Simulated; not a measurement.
# In3GaP4: results and run times by method

The system is a crystal of composition In3GaP4. A run at the HSE06 level (8 atoms, 4×4×4 k mesh) finished in 2.0 min, on 4 threads of an Intel Xeon 6975P-C (Granite Rapids). Every run below took under five minutes.

Cell: 8 atoms, space group R3m, edges of 13.623 Å, angles of 17.3°, 24.39 Å³ per atom. Single points with forces, stress and bands on a path, computed with an electronic-structure code. Settings: no spin polarisation. Each one ran with 4 threads of an Intel Xeon 6975P-C (Granite Rapids).
- PBE (plane waves to 420 eV with PAW; 8×8×8 mesh): 9.6 s; gap 0.52 eV, pressure 1.8 GPa, largest force 0.067 eV/Å
- r²SCAN (plane waves to 500 eV with PAW; 8×8×8 mesh): 14 s; gap 0.90 eV, pressure 0.0 GPa, largest force 0.004 eV/Å
- HSE06 (plane waves to 420 eV with PAW; 4×4×4 mesh): 2.0 min; gap 1.31 eV, pressure 0.0 GPa, largest force 0.048 eV/Å
- PBE0 (plane waves to 420 eV with PAW; 4×4×4 mesh): 2.0 min; gap 1.95 eV, pressure −0.2 GPa, largest force 0.048 eV/Å

No ratio to PBE is drawn for r²SCAN, HSE06 or PBE0, since the runs differ in settings.

Starting cell: 8 atoms, space group R3m, edges of 13.742 Å, angles of 17.3°, 25.05 Å³ per atom. Relaxation of cell and atoms, run with an electronic-structure code. Settings: plane waves to 500 eV with PAW; a 6×6×6 k mesh; no spin polarisation. r²SCAN took 28 s on 4 threads of an Intel Xeon 6975P-C (Granite Rapids). Result: relaxed volume 24.39 Å³/atom, gap 0.90 eV.

The HSE06 run was launched with `dft run input.yaml --threads 4 --pin off --max-ram 6451MiB --backend cpu --events-out ev --progress --plain --runs-dir out`.

Times are wall-clock times, each measured once on a shared host, where other jobs can slow it. The program was a development build of December 2026, and later builds may differ in speed. Gaps are read on the k mesh, which can miss the band edges. The results hold for the settings shown, and need not be converged.
